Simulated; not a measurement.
# What PBE and r²SCAN cost for NbPb3N3

The system is a crystal of composition NbPb3N3. A run at the r²SCAN level (7 atoms, 8×8×4 k mesh) finished in 2.2 min, on 1 thread of an Arm Neoverse N1. Every run below took under five minutes.

Cell: 7 atoms, space group P4mm, edges of 3.954, 3.954 and 9.507 Å, angles of 90°, 21.23 Å³ per atom. Single points with forces and stress, computed with an electronic-structure code. Settings: no spin polarisation. Each run used 1 thread of an Arm Neoverse N1.

| Method | Basis | k mesh | Gap (eV) | Pressure (GPa) | Largest force (eV/Å) | Wall time |
| --- | --- | --- | --- | --- | --- | --- |
| PBE | PAW, 420 eV | 6×6×4 | none | 0.0 | 0.271 | 34 s |
| r²SCAN | PAW, 500 eV | 8×8×4 | none | −2.0 | 0.395 | 2.2 min |

No cost ratio is given, since the runs differ in settings.

The r²SCAN run was launched with `dft run input.yaml --threads 1 --pin off --max-ram 2560MiB --backend cpu --events-out ev --progress --plain --runs-dir out`.

Each time is the wall time of a single run on a host shared with other jobs, which makes it rough. The times of the program are those of a development build of December 2026. The results hold for the settings shown, and need not be converged.
